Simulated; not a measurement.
Na11: results and run times by method

Na11 has 11 atoms, and is taken here with a charge of +1 and with spin multiplicity 1. A run at the RPA@PBE/def2-SVP level (165 basis functions) finished in 6.0 s, on 4 threads of an Intel Xeon Platinum 8488C (Sapphire Rapids), building on an earlier run. Every run below took under a minute.

Neighbour distances: Na–Na 3.29 to 4.07 Å. Single points, run with an electronic-structure code. Settings: no search from other starts; started from an earlier run. Each one ran with 4 threads of an Intel Xeon Platinum 8488C (Sapphire Rapids).

Method   Basis                      Energy (hartree)  Correlation energy (hartree)  HOMO–LUMO gap (eV)  Wall time  Notes
PBE      def2-SVP (165 functions)   −1783.25078       –                             0.55                3.7 s
r²SCAN   def2-TZVP (352 functions)  −1784.80957       –                             0.62                15 s
PBE0     def2-SVP (165 functions)   −1783.40401       –                             1.32                6.5 s
MP2      def2-SVP (165 functions)   −1779.81433       −0.15766                      –                   3.6 s      11 frozen orbitals
RPA@PBE  def2-SVP (165 functions)   −1779.97007       −0.35058                      –                   6.0 s      11 frozen orbitals

No ratio to PBE/def2-SVP is drawn for the higher levels, because of different settings or a start from an earlier run.

The RPA@PBE/def2-SVP run was launched with:
    dft run in.yaml --threads 4 --pin off --events-out ev --progress --plain --max-ram 4787MiB

Times are wall-clock times, each measured once on a host shared with other jobs, which makes it rough. The program was a development build of December 2026, and later builds may differ in speed. The results hold for the settings shown, and need not be converged.
